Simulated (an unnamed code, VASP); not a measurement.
What r²SCAN cost for Rb3NaO2

The system is a crystal of composition Rb3NaO2. A run at the r²SCAN level (6 atoms, 8×8×8 k mesh) needed 68 s in the unnamed code, on 1 thread of an Intel Xeon at 2.5 GHz (Skylake/Cascade Lake).

Starting cell: 6 atoms, space group I4/mmm, edges of 6.668 Å, angles of 131.1°, 131.1° and 71.6°, 27.42 Å³ per atom. Relaxation of cell and atoms, computed with VASP 6.6.1. Settings: plane waves to 600 eV with PAW (Na_pv, O, Rb_sv); a 3×3×3 k mesh; no spin polarisation; PBE. Result: relaxed volume 28.93 Å³/atom, gap 0.07 eV.

Another cell: 6 atoms, space group I4/mmm, edges of 6.457 Å, angles of 125.5°, 125.5° and 80.7°, 28.66 Å³ per atom. Single point with forces and stress, run with the unnamed code. Settings: plane waves to 500 eV with PAW; an 8×8×8 k mesh; no spin polarisation. r²SCAN took 68 s on 1 thread of an Intel Xeon at 2.5 GHz (Skylake/Cascade Lake). Result: gap 0.33 eV, pressure −1.0 GPa, largest force 0.073 eV/Å.

The r²SCAN run was launched with:
    dft run input.yaml --threads 1 --pin off --max-ram 2560MiB --backend cpu --events-out ev --progress --plain --runs-dir out

Each time is the wall time of a single run on a host shared with other jobs, which makes it rough. The unnamed code was a development build of December 2026, and later builds may differ in speed. Gaps are read on the k mesh, which can miss the band edges. The results hold for the settings shown, and need not be converged.
